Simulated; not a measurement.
# C2H9GaSe at 9 levels of theory: results, times and hardware

C2H9GaSe has 13 atoms, and is taken here as neutral and with spin multiplicity 1. A run at the CCSD(T)/def2-TZVP level (212 basis functions) took 19 s, on one NVIDIA H100 GPU and 2 threads of an AMD EPYC 7R13 (Zen 3), building on an earlier run.

Neighbour distances: Ga–Se 2.61 Å, C–Se 1.94 Å, Ga–H 1.58 to 1.59 Å, C–H 1.10 Å. Single points, computed with an electronic-structure code. Settings: no search from other starts.

| Method | Basis | Energy (hartree) | Correlation energy (hartree) | HOMO–LUMO gap (eV) | Dipole (D) | Wall time | Hardware | Notes |
| --- | --- | --- | --- | --- | --- | --- | --- | --- |
| PBE-D4 | def2-TZVP (212 functions) | −4407.28012 | – | 5.19 | – | 3.6 s | 2 threads, AMD EPYC 7R13 (Zen 3) | started from an earlier run |
| revPBE-D4 | def2-TZVP (212 functions) | −4407.71407 | – | 5.23 | – | 3.6 s | 2 threads, AMD EPYC 7R13 (Zen 3) | started from an earlier run |
| r²SCAN-D4 | def2-TZVP (212 functions) | −4407.97730 | – | 5.71 | 4.48 | 8.5 s | 2 threads, AMD EPYC 7R13 (Zen 3) | started from an earlier run; also forces |
| HF | STO-3G (55 functions) | −4354.48071 | – | 14.01 | – | 0.66 s | 2 threads, AMD EPYC 7R13 (Zen 3) |  |
| B3LYP-D4 | def2-TZVP (212 functions) | −4408.16406 | – | 6.78 | – | 9.5 s | 2 threads, AMD EPYC 7R13 (Zen 3) | started from an earlier run |
| LC-ωPBE | def2-TZVP (212 functions) | −4407.42945 | – | 12.08 | – | 5.5 s | 2 threads, AMD EPYC 7R13 (Zen 3) | started from an earlier run |
| PBE0-D4 | def2-TZVP (212 functions) | −4407.41621 | – | 7.24 | – | 7.0 s | 2 threads, AMD EPYC 7R13 (Zen 3) | started from an earlier run |
| RPA@PBE | def2-TZVP (212 functions) | −4405.42725 | −1.42364 | – | – | 7.5 s | 2 threads, AMD EPYC 7R13 (Zen 3) | 20 frozen orbitals; started from an earlier run |
| CCSD(T) | STO-3G (55 functions) | −4354.75219 | −0.27148 | – | – | 1.9 s | 2 threads, AMD EPYC 7R13 (Zen 3) | 20 frozen orbitals |
| CCSD(T) | def2-TZVP (212 functions) | −4405.02477 | −0.94978 | – | – | 19 s | 1 × NVIDIA H100 + 2 threads, AMD EPYC 7R13 (Zen 3) | 20 frozen orbitals; started from an earlier run |

No ratio to PBE-D4/def2-TZVP is drawn for the higher levels, because of different hardware or settings or a start from an earlier run. A busy host probably lengthened the run of CCSD(T)/def2-TZVP.

The CCSD(T)/def2-TZVP run was launched with `dft run in.yaml --threads 2 --pin off --events-out ev --progress --plain --max-ram 32768MiB --backend cuda --devices 0, --max-vram 18GiB`.

Times are wall-clock times, each measured once on a shared host, where other jobs can slow it. Other jobs may have used the GPU too. The times of the program are those of a development build of December 2026. Results belong to these settings; their convergence is not shown here.
